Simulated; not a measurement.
# C6H4OTi: results and run times by method

C6H4OTi has 12 atoms, and is taken here as neutral and with spin multiplicity 3, which need not be its ground state. A run at the PBE0/def2-SVPD level (209 basis functions) finished in 57 s, on 2 threads of an Intel Xeon Platinum 8259CL (Cascade Lake). Every run below took under a minute.

Neighbour distances include: Ti–O 1.76 Å, Ti–C 1.95 to 2.11 Å, C–C 1.21 to 1.53 Å, Ti–H 1.70 Å. Single point, computed with an electronic-structure code. Settings: def2-SVPD (209 functions); unrestricted. PBE0 took 57 s on 2 threads of an Intel Xeon Platinum 8259CL (Cascade Lake). Result: energy −1154.60812 hartree.

Another geometry was used too. Neighbour distances include: Ti–O 1.71 Å, Ti–C 2.03 to 2.20 Å, C–C 1.20 to 1.57 Å, Ti–H 1.62 Å. Single point, run with an electronic-structure code. Settings: def2-SVP (149 functions); unrestricted; no search from other starts. r²SCAN-D4 took 17 s on 2 threads of an Intel Xeon Platinum 8259CL (Cascade Lake). Result: energy −1154.96358 hartree.

The PBE0/def2-SVPD run was launched with `dft run input.yaml --threads 2 --pin off --max-ram 6090MiB --events-out events.jsonl --progress --plain --runs-dir runs`.

Each time is the wall time of a single run on a host shared with other jobs, which makes it rough. The program was a development build of December 2026, and later builds may differ in speed. Unless noted, its times include a search for a lower state from other starts. Results belong to these settings; their convergence is not shown here.
